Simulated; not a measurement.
# The cost of calculations on C2O3

C2O3 (SMILES O=C1O[C]O1) has 5 atoms, and is taken here as neutral and with spin multiplicity 1. A run at the CCSD(T)/def2-TZVPP level (155 basis functions) took 1.8 min, on 1 thread of an Intel Xeon at 2.5 GHz (Skylake/Cascade Lake). Every run below took under five minutes.

Neighbour distances: C–O 1.17 to 1.41 Å. Single points, run with an electronic-structure code. Each one ran with 1 thread of an Intel Xeon at 2.5 GHz (Skylake/Cascade Lake).
- PBE0 (def2-TZVPD, 194 functions; also forces): 12 s; energy −301.58862 hartree, HOMO–LUMO gap 6.20 eV, dipole 0.26 D
- CCSD(T) (def2-TZVPP, 155 functions; 5 frozen orbitals): 1.8 min; energy −301.37195 hartree, correlation energy −1.01140 hartree

No ratio is drawn from the two times, since the runs differ in settings.

The CCSD(T)/def2-TZVPP run was launched with `dft run input.yaml --threads 1 --pin off --max-ram 2610MiB --events-out events.jsonl --progress --plain --runs-dir runs`.

Times are wall-clock times, each measured once on a host shared with other jobs, which makes it rough. The program was a development build of December 2026, and later builds may differ in speed. Unless noted, its times include a search for a lower state from other starts. Results belong to these settings; their convergence is not shown here.
